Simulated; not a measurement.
# Ti3H2 at 2 levels of theory: results, times and hardware

The system is a crystal of composition Ti3H2. A run at the r²SCAN level (5 atoms, 14×14×14 k mesh) finished in 23 s, on 1 thread of an Intel Xeon 6975P-C (Granite Rapids).

Cell: 5 atoms, space group I4/mmm, edges of 6.919 Å, angles of 155.4°, 155.4° and 35.1°, 11.47 Å³ per atom. Single points with forces and stress, run with an electronic-structure code. Settings: a 14×14×14 k mesh; no spin polarisation. Each one ran with 1 thread of an Intel Xeon 6975P-C (Granite Rapids).
- PBE (plane waves to 420 eV with PAW; also bands on a path, DOS, Bader charges, populations and fields on a grid): 46 s; no gap, pressure 0.0 GPa, largest force 0.000 eV/Å
- r²SCAN (plane waves to 500 eV with PAW): 23 s; no gap, pressure −0.8 GPa, largest force 0.129 eV/Å

No cost ratio is given, since the runs differ in settings.

The r²SCAN run was launched with `dft run input.yaml --threads 1 --pin off --max-ram 2560MiB --backend cpu --events-out ev --progress --plain --runs-dir out`.

Each time is the wall time of a single run on a host shared with other jobs, which makes it rough. The times of the program are those of a development build of December 2026. Results belong to these settings; their convergence is not shown here.
